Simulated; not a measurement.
The cost of calculations on CH10OSi4

CH10OSi4 (SMILES [SiH3]C1[SiH2]O[SiH2][SiH2]1) has 16 atoms, and is taken here as neutral and with spin multiplicity 1. A run at the CCSD(T)/def2-SVP level (150 basis functions) finished in 34 s, on 2 threads of an Intel Xeon at 2.7 GHz.

Neighbour distances include: Si–Si 2.37 Å, Si–O 1.69 to 1.70 Å, Si–C 1.89 to 1.92 Å, Si–H 1.50 to 1.51 Å. Single points, computed with an electronic-structure code. Each run used 2 threads of an Intel Xeon at 2.7 GHz.

Method   Basis                       Energy (hartree)  Correlation energy (hartree)  Wall time  Notes
MP2      def2-TZVPP (370 functions)  −1275.37647       −0.89933                      25 s       22 frozen orbitals
CCSD(T)  def2-SVP (150 functions)    −1274.74258       −0.82199                      34 s       22 frozen orbitals

No cost ratio is given, since the runs differ in settings.

Another geometry was used too. Neighbour distances include: Si–Si 2.31 Å, Si–O 1.63 to 1.65 Å, Si–C 1.90 to 1.92 Å, Si–H 1.46 to 1.48 Å. Single point, run with an electronic-structure code. Settings: def2-SVP (150 functions); no search from other starts. r²SCAN-D4 took 3.6 s on 2 threads of an Intel Xeon at 2.7 GHz. Result: energy −1276.77284 hartree.

The CCSD(T)/def2-SVP run was launched with:
    dft run input.yaml --threads 2 --pin off --max-ram 5220MiB --events-out events.jsonl --progress --plain --runs-dir runs

Each time is the wall time of a single run on a host shared with other jobs, which makes it rough. The times of the program are those of a development build of December 2026. Unless noted, its times include a search for a lower state from other starts. Results belong to these settings; their convergence is not shown here.
